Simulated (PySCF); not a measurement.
# BiH5 at 4 levels of theory: results, times and hardware

BiH5 has 6 atoms, and is taken here as neutral and with spin multiplicity 1. A run at the ωB97X level (51 basis functions) needed 1.5 s in PySCF, on 2 threads of an Arm Neoverse V1, building on an earlier run. Every run below took under ten seconds.

Neighbour distances: Bi–H 1.81 to 1.88 Å. Single points with forces, computed with PySCF 2.14.0. Settings: Bi def2-SVP with ECP60, H def2-SVP (51 functions); density fitting; started from an earlier run. Each one ran with 2 threads of an Arm Neoverse V1.

| Method | Energy (hartree) | HOMO–LUMO gap (eV) | Wall time |
| --- | --- | --- | --- |
| revPBE | −217.52428 | 2.57 | 1.4 s |
| M06-L | −217.56952 | 3.12 | 2.1 s |
| TPSS | −217.39436 | 2.80 | 2.1 s |
| ωB97X | −217.47363 | 8.39 | 1.5 s |

No ratio to revPBE is drawn for M06-L, TPSS or ωB97X, because of a start from an earlier run.

The ωB97X run was launched with `OMP_NUM_THREADS=2 python run.py`.

Each time is the wall time of a single run on a shared host, where other jobs can slow it. The results hold for the settings shown, and need not be converged.
